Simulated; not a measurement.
# What PBE and CCSD(T) cost for C2H8FNOSn

C2H8FNOSn (SMILES C[NH][SnH]([F])[O]C) has 14 atoms, and is taken here as neutral and with spin multiplicity 1. A run at the CCSD(T)/def2-TZVPP level (317 basis functions) finished in 11 s, on one NVIDIA H100 GPU and 2 threads of an AMD EPYC 7R13 (Zen 3). Every run below took under a minute.

Neighbour distances include: Sn–F 1.92 Å, Sn–O 1.94 Å, Sn–N 2.00 Å, C–O 1.41 Å. Single points, computed with an electronic-structure code. Settings: core potential. Hardware for each run: one NVIDIA H100 GPU and 2 threads of an AMD EPYC 7R13 (Zen 3).

| Method | Basis | Energy (hartree) | Correlation energy (hartree) | HOMO–LUMO gap (eV) | Dipole (D) | Wall time | Notes |
| --- | --- | --- | --- | --- | --- | --- | --- |
| PBE-D4 | def2-TZVPP (317 functions) | −524.95707 | – | 3.99 | 2.83 | 2.4 s | also forces |
| r²SCAN-D4 | def2-TZVPP (317 functions) | −525.23063 | – | 4.56 | 2.90 | 3.5 s | also forces |
| PBE0-D4 | def2-TZVPP (317 functions) | −524.97898 | – | 6.40 | – | 1.9 s |  |
| ωB97M-V | def2-TZVPP (317 functions) | −525.14017 | – | 10.63 | 2.95 | 4.4 s | also forces |
| ωB97X-V | def2-TZVPP (317 functions) | −525.19132 | – | 10.98 | – | 3.2 s |  |
| B2PLYP | def2-TZVPP (317 functions) | −524.87692 | – | – | – | 3.5 s | 9 frozen orbitals |
| MP2 | def2-QZVPP (607 functions) | −524.34702 | −1.67613 | – | – | 4.4 s | 9 frozen orbitals |
| CCSD(T) | def2-TZVPP (317 functions) | −524.10922 | −1.45687 | – | – | 11 s | 9 frozen orbitals |

No ratio to PBE-D4/def2-TZVPP is drawn for the higher levels, because of different settings or a GPU on a shared host.

The CCSD(T)/def2-TZVPP run was launched with `dft run in.yaml --threads 2 --pin off --events-out ev --progress --plain --max-ram 22528MiB --backend cuda --devices 0, --max-vram 18GiB`.

Times are wall-clock times, each measured once on a host shared with other jobs, which makes it rough. Other jobs may have used the GPU too. The program was a development build of December 2026, and later builds may differ in speed. Unless noted, its times include a search for a lower state from other starts. The results hold for the settings shown, and need not be converged.
